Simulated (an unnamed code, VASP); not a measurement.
# How long does HSE06 take for Zr3SiO8?

The system is a crystal of composition Zr3SiO8. A run at the HSE06 level (12 atoms, 4×4×4 k mesh) finished in 34 s in the unnamed code, on 8 threads of an Arm Neoverse V1.

Cell: 12 atoms, space group P-43m, edges of 5.008 Å, angles of 90°, 10.47 Å³ per atom. Single points with forces and stress, run with the unnamed code. Settings: no spin polarisation.

| Method | Basis | k mesh | Gap (eV) | Pressure (GPa) | Largest force (eV/Å) | Wall time | Hardware |
| --- | --- | --- | --- | --- | --- | --- | --- |
| PBEsol | PAW (an earlier set), 420 eV | 4×4×4 | 3.94 | 0.0 | 0.000 | 4.2 s | 3 threads, Intel Xeon at 2.3 GHz |
| r²SCAN | PAW (an earlier set), 500 eV | 6×6×6 | 4.49 | 2.4 | 0.437 | 5.7 s | 8 threads, Intel Xeon Platinum 8488C (Sapphire Rapids) |
| HSE06 | PAW (an earlier set), 420 eV | 4×4×4 | 5.69 | −0.1 | 0.392 | 34 s | 8 threads, Arm Neoverse V1 |

No ratio to PBEsol is drawn for r²SCAN or HSE06, since the runs differ in hardware and settings. The gap is 1.75 eV wider with HSE06 than with PBEsol.

Starting cell: 12 atoms, space group P-42m, edges of 5.062, 5.062 and 5.203 Å, angles of 90°, 11.11 Å³ per atom. Relaxations of cell and atoms, run with VASP 6.6.1. Settings: a 4×4×4 k mesh; no spin polarisation. Hardware for each run: 1 MPI rank on an Intel Xeon (Emerald Rapids).

| Method | Basis | Relaxed volume (Å³/atom) | Gap (eV) |
| --- | --- | --- | --- |
| PBE | PAW (O, Si, Zr_sv), 600 eV | 10.81 | 3.82 |
| r²SCAN | PAW (O, Si, Zr_sv), 660 eV | 10.61 | 4.37 |

The HSE06 run was launched with `dft run input.yaml --threads 8 --pin off --max-ram 22528MiB --backend cpu --events-out ev --progress --plain --runs-dir out`.

Each time is the wall time of a single run on a shared host, where other jobs can slow it. The times of the unnamed code are those of a development build of December 2026. Gaps are read on the k mesh, which can miss the band edges. Results belong to these settings; their convergence is not shown here.
